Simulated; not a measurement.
# Si2TeClF: results and run times by method

Si2TeClF (SMILES F[Si]1=[Si]=[Te]1Cl) has 5 atoms, and is taken here as neutral and with spin multiplicity 1. A run at the r²SCAN-D4/def2-SVP level (94 basis functions) took 3.9 s, on 1 thread of an AMD EPYC 7R43 (Zen 3). Every run below took under ten seconds.

Neighbour distances: Te–Cl 2.38 Å, Si–Te 2.66 to 2.77 Å, Si–Si 2.36 Å, Si–F 1.71 Å. Single points, computed with an electronic-structure code. Each one ran with 1 thread of an AMD EPYC 7R43 (Zen 3).
- r²SCAN-D4 (def2-SVP, 94 functions; no search from other starts; core potential): 3.9 s; energy −1406.61654 hartree, HOMO–LUMO gap 0.35 eV
- HF (STO-3G, 59 functions): 2.6 s; energy −7670.92317 hartree

No cost ratio is given, since the runs differ in settings.

The r²SCAN-D4/def2-SVP run was launched with `dft run input.yaml --threads 1 --pin off --max-ram 2610MiB --events-out events.jsonl --progress --plain --runs-dir runs`.

Times are wall-clock times, each measured once on a host shared with other jobs, which makes it rough. The program was a development build of December 2026, and later builds may differ in speed. Unless noted, its times include a search for a lower state from other starts. The results hold for the settings shown, and need not be converged.
